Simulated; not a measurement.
How long does r²SCAN take for SnSiH2OCl?

SnSiH2OCl (SMILES O=[SiH][SnH][Cl]) has 6 atoms, and is taken here as neutral and with spin multiplicity 2. A run at the r²SCAN-D4/def2-SVP level (86 basis functions) took 2.8 s, on 2 threads of an Intel Xeon Platinum 8259CL (Cascade Lake). Every run below took under ten seconds.

Neighbour distances include: Sn–Cl 2.37 Å, Sn–Si 2.71 Å, Si–O 1.51 Å, Sn–H 1.88 Å. Single points, run with an electronic-structure code. Settings: unrestricted. Each one ran with 2 threads of an Intel Xeon Platinum 8259CL (Cascade Lake).

Method     Basis                    Energy (hartree)  Wall time  Notes
r²SCAN-D4  def2-SVP (86 functions)  −1040.10567       2.8 s      no search from other starts; core potential
HF         STO-3G (52 functions)    −6778.46331       4.8 s

No ratio is drawn from the two times, since the runs differ in settings. ⟨S²⟩ of the unrestricted determinant reaches 1.29, against 0.75 for a pure spin state.

The r²SCAN-D4/def2-SVP run was launched with:
    dft run input.yaml --threads 2 --pin off --max-ram 4350MiB --events-out events.jsonl --progress --plain --runs-dir runs

Each time is the wall time of a single run on a shared host, where other jobs can slow it. The program was a development build of December 2026, and later builds may differ in speed. Unless noted, its times include a search for a lower state from other starts. The results hold for the settings shown, and need not be converged.
